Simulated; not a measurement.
# What PBE and HSE06 cost for NaSi11O24

The system is a supercell of composition NaSi11O24 with a charge of −1 per cell. A run at the HSE06 level (36 atoms, 1×1×1 shifted k mesh) finished in 2.6 min, on 8 threads of an AMD EPYC 7R43 (Zen 3), building on an earlier run. Every run below took under five minutes.

Cell: 36 atoms, edges of 7.454, 7.454 and 10.042 Å, angles of 70.3°, 70.3° and 71.4°, 13.36 Å³ per atom. Single points with forces, run with an electronic-structure code. Settings: a 1×1×1 shifted k mesh; spin-polarised; total moment held. Each run used 8 threads of an AMD EPYC 7R43 (Zen 3).

| Method | Basis | Gap (eV) | Largest force (eV/Å) | Net moment (μB) | Wall time | Notes |
| --- | --- | --- | --- | --- | --- | --- |
| LDA | PAW (an earlier set), 420 eV | 0.10 | 0.484 | 2.00 | 6.2 s |  |
| PBE | PAW (an earlier set), 550 eV | 0.19 | 0.026 | 2.00 | 10 s |  |
| r²SCAN | PAW (an earlier set), 500 eV | 0.35 | 0.570 | 2.00 | 14 s |  |
| HSE06 | PAW (an earlier set), 420 eV | 0.96 | 1.234 | 2.00 | 2.6 min | started from an earlier run; also populations, field gradients and analysis of states |

No ratio to PBE is drawn for r²SCAN or HSE06, since the runs differ in settings. From LDA to HSE06 the gap goes from 0.10 to 0.96 eV. At one k point in this cell, the results of HSE06 may be off.

The HSE06 run was launched with `dft run input.yaml --threads 8 --pin off --max-ram 18841MiB --backend cpu --events-out ev --progress --plain --runs-dir out`.

Each time is the wall time of a single run on a shared host, where other jobs can slow it. The program was a development build of December 2026, and later builds may differ in speed. With spin, its times can include a search for a lower state. Gaps lie between the cell's highest filled and lowest empty level on the k mesh. The 1×1×1 mesh is coarse, and a denser one would cost more. Results belong to these settings; their convergence is not shown here.
